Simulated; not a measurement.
# How long does CCSD(T) take for BSiH4Br?

BSiH4Br has 7 atoms, and is taken here as neutral and with spin multiplicity 1. A run at the CCSD(T)/def2-TZVPP level (177 basis functions) finished in 56 s, on 2 threads of an Intel Xeon Platinum 8175M (Skylake). Every run below took under a minute.

Neighbour distances: B–Br 1.90 Å, Si–H 1.48 to 1.49 Å. No bond of normal length joins SiH4 and BBr, which come within 2.90 Å. Single points, run with an electronic-structure code. Settings: def2-TZVPP (177 functions). Each one ran with 2 threads of an Intel Xeon Platinum 8175M (Skylake).

| Method | Energy (hartree) | Correlation energy (hartree) | HOMO–LUMO gap (eV) | Wall time | Notes |
| --- | --- | --- | --- | --- | --- |
| PBE-D4 | −2890.23336 | – | – | 2.7 s |  |
| r²SCAN-D4 | −2890.75513 | – | – | 4.6 s |  |
| B3LYP-D4 | −2890.89002 | – | – | 4.2 s |  |
| PBE0-D4 | −2890.35882 | – | 5.25 | 4.2 s |  |
| ωB97M-V | −2890.63321 | – | – | 11 s |  |
| CCSD(T) | −2888.85962 | −0.56054 | – | 56 s | 15 frozen orbitals |

With matching settings and hardware, r²SCAN-D4 took about 1.7 times as long as PBE-D4, ωB97M-V about 4.1 times and CCSD(T) about 21 times.

The CCSD(T) run was launched with `dft run in.yaml --threads 2 --pin off --events-out ev --progress --plain --max-ram 4352MiB`.

Each time is the wall time of a single run on a shared host, where other jobs can slow it. The program was a development build of December 2026, and later builds may differ in speed. Unless noted, its times include a search for a lower state from other starts. Results belong to these settings; their convergence is not shown here.
